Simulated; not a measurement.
# C2H6GaNOSi: results and run times by method

C2H6GaNOSi has 12 atoms, and is taken here with a charge of +1 and with spin multiplicity 2. A run at the CCSD(T)/def2-TZVPP level (298 basis functions) took 22 s, on one NVIDIA H100 GPU and 2 threads of an AMD EPYC 7R13 (Zen 3). Every run below took under a minute.

Neighbour distances include: Ga–Si 2.84 Å, Ga–O 1.84 Å, Ga–C 1.91 Å, Si–O 1.62 Å. Single points, run with an electronic-structure code. Settings: unrestricted. Hardware for each run: one NVIDIA H100 GPU and 2 threads of an AMD EPYC 7R13 (Zen 3).

| Method | Basis | Energy (hartree) | Correlation energy (hartree) | Wall time | Notes |
| --- | --- | --- | --- | --- | --- |
| PBE-D4 | def2-TZVPP (298 functions) | −2423.31989 | – | 3.9 s |  |
| r²SCAN-D4 | def2-TZVPP (298 functions) | −2423.85858 | – | 4.8 s |  |
| B3LYP-D4 | def2-TZVPP (298 functions) | −2424.09088 | – | 2.9 s |  |
| PBE0-D4 | def2-TZVPP (298 functions) | −2423.39518 | – | 4.7 s |  |
| ωB97M-V | def2-TZVPP (298 functions) | −2423.79895 | – | 4.4 s |  |
| B2PLYP | def2-TZVPP (298 functions) | −2423.35418 | – | 5.5 s | 18 frozen orbitals |
| MP2 | def2-QZVPP (567 functions) | −2422.03950 | −1.35602 | 8.0 s | 18 frozen orbitals |
| CCSD(T) | def2-TZVPP (298 functions) | −2421.75854 | −1.13400 | 22 s | 18 frozen orbitals |

No ratio to PBE-D4/def2-TZVPP is drawn for the higher levels, because of different settings or searches for a lower state.

The CCSD(T)/def2-TZVPP run was launched with `dft run in.yaml --threads 2 --pin off --events-out ev --progress --plain --max-ram 20480MiB --backend cuda --devices 0, --max-vram 18GiB`.

Each time is the wall time of a single run on a host shared with other jobs, which makes it rough. Other jobs may have used the GPU too. The times of the program are those of a development build of December 2026. Unless noted, its times include a search for a lower state from other starts. The results hold for the settings shown, and need not be converged.
